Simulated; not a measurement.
# Timings for SbN2H5: LDA, CCSD(T) and more

SbN2H5 (SMILES [NH2][SbH][NH2]) has 8 atoms, and is taken here as neutral and with spin multiplicity 1. A run at the CCSD(T)/def2-TZVPP level (182 basis functions) needed 88 s, on 2 threads of an Arm Neoverse V1.

Neighbour distances: Sb–N 2.02 to 2.03 Å, Sb–H 1.73 Å, N–H 1.01 Å. Single points, computed with an electronic-structure code. Settings: core potential. Each run used 2 threads of an Arm Neoverse V1.

| Method | Basis | Energy (hartree) | Correlation energy (hartree) | HOMO–LUMO gap (eV) | Dipole (D) | Wall time | Notes |
| --- | --- | --- | --- | --- | --- | --- | --- |
| LDA | def2-TZVPP (182 functions) | −351.52204 | – | 4.32 | – | 1.2 s |  |
| BLYP-D4 | def2-TZVPP (182 functions) | −352.73948 | – | 4.29 | – | 2.0 s |  |
| B97M-V | def2-TZVPP (182 functions) | −352.79653 | – | 4.77 | – | 9.5 s |  |
| r²SCAN-D4 | def2-TZVPP (182 functions) | −352.84778 | – | 4.88 | 1.06 | 5.0 s | also forces |
| HSE06-D4 | def2-TZVPP (182 functions) | −352.68687 | – | 5.51 | – | 3.1 s |  |
| LC-ωPBE | def2-TZVPP (182 functions) | −352.78201 | – | 10.84 | – | 2.7 s |  |
| PBE0-D4 | def2-TZVPP (182 functions) | −352.69489 | – | 6.27 | – | 2.9 s |  |
| PBE-QIDH | def2-TZVPP (182 functions) | −352.47601 | – | – | – | 6.0 s | 6 frozen orbitals |
| MP2 | def2-QZVPP (346 functions) | −352.18666 | −1.06410 | – | – | 16 s | 6 frozen orbitals |
| RPA@PBE | def2-TZVPP (182 functions) | −352.27032 | −1.19933 | – | – | 6.5 s | 6 frozen orbitals |
| CCSD(T) | def2-TZVPP (182 functions) | −351.94592 | −0.83221 | – | – | 88 s | 6 frozen orbitals |

With matching settings and hardware, PBE-QIDH/def2-TZVPP took about 4.8 times as long as LDA/def2-TZVPP, RPA@PBE/def2-TZVPP about 5.2 times and CCSD(T)/def2-TZVPP about 70 times. No ratio to LDA/def2-TZVPP is drawn for r²SCAN-D4/def2-TZVPP or MP2/def2-QZVPP, since the runs differ in settings.

The CCSD(T)/def2-TZVPP run was launched with `dft run in.yaml --threads 2 --pin off --events-out ev --progress --plain --max-ram 4352MiB`.

Each time is the wall time of a single run on a host shared with other jobs, which makes it rough. The program was a development build of December 2026, and later builds may differ in speed. Unless noted, its times include a search for a lower state from other starts. Results belong to these settings; their convergence is not shown here.
